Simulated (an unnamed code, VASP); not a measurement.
What PBE and HSE06 cost for SnC

The system is a crystal of composition SnC. A run at the HSE06 level (2 atoms, 6×6×6 k mesh) needed 24 min in VASP, with 1 MPI rank on an Intel Xeon Platinum 8375C (Ice Lake).

Cell: 2 atoms, space group Fm-3m, edges of 3.358 Å, angles of 60°, 13.39 Å³ per atom. Single points, run with VASP 6.6.1. Settings: plane waves to 520 eV with PAW (C, Sn_d); no spin polarisation.

Method  k mesh  Gap (eV)  Pressure (GPa)  Wall time  Hardware                                                 Notes
PBE     6×6×6   none      6.6             7.3 s      1 MPI rank, Intel Xeon Platinum 8488C (Sapphire Rapids)
r²SCAN  8×8×8   none      0.4             60 s       1 MPI rank, AMD EPYC 7R13 (Zen 3)
HSE06   6×6×6   none      −3.1            24 min     1 MPI rank, Intel Xeon Platinum 8375C (Ice Lake)         also fields on a grid

No ratio to PBE is drawn for r²SCAN or HSE06, since the runs differ in hardware and settings. The times of r²SCAN and HSE06 include a first step with PBE, which took 8.9 s and 6.7 s.

The starting cell is the same as above. Relaxation of cell and atoms, run with the unnamed code. Settings: plane waves to 500 eV with PAW; a 16×16×16 k mesh; no spin polarisation; r²SCAN. Result: relaxed volume 13.42 Å³/atom, no gap.

Each step of the HSE06 run was launched with:
    mpirun -np 1 vasp_std > vasp.out

Each time is the wall time of a single run on a host shared with other jobs, which makes it rough. The unnamed code was a development build of December 2026. Results belong to these settings; their convergence is not shown here.
